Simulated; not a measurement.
# The cost of calculations on B17SnO27

The system is a supercell of composition B17SnO27. A run at the HSE06 level (45 atoms, 1×1×1 shifted k mesh) needed 71 s, on 8 threads of an Arm Neoverse V2, building on an earlier run. Every run below took under five minutes.

Cell: 45 atoms, edges of 7.531, 7.531 and 8.366 Å, angles of 90°, 90° and 120°, 9.13 Å³ per atom. Single points with forces, run with an electronic-structure code. Settings: a 1×1×1 shifted k mesh; spin-polarised; total moment held. Each run used 8 threads of an Arm Neoverse V2.
- PBEsol (plane waves to 550 eV with PAW (an earlier set)): 8.0 s; gap 0.69 eV, largest force 0.017 eV/Å, net moment 1.00 μB
- r²SCAN (plane waves to 500 eV with PAW (an earlier set)): 11 s; gap 1.29 eV, largest force 0.356 eV/Å, net moment 1.00 μB
- HSE06 (plane waves to 420 eV with PAW (an earlier set); started from an earlier run; also populations, field gradients and analysis of states): 71 s; gap 2.05 eV, largest force 0.593 eV/Å, net moment 1.00 μB

No ratio to PBEsol is drawn for r²SCAN or HSE06, since the runs differ in settings.

The HSE06 run was launched with `dft run input.yaml --threads 8 --pin off --max-ram 19783MiB --backend cpu --events-out ev --progress --plain --runs-dir out`.

Times are wall-clock times, each measured once on a shared host, where other jobs can slow it. The program was a development build of December 2026, and later builds may differ in speed. With spin, its times can include a search for a lower state. Gaps lie between the cell's highest filled and lowest empty level on the k mesh. The 1×1×1 mesh is coarse, and a denser one would cost more. Results belong to these settings; their convergence is not shown here.
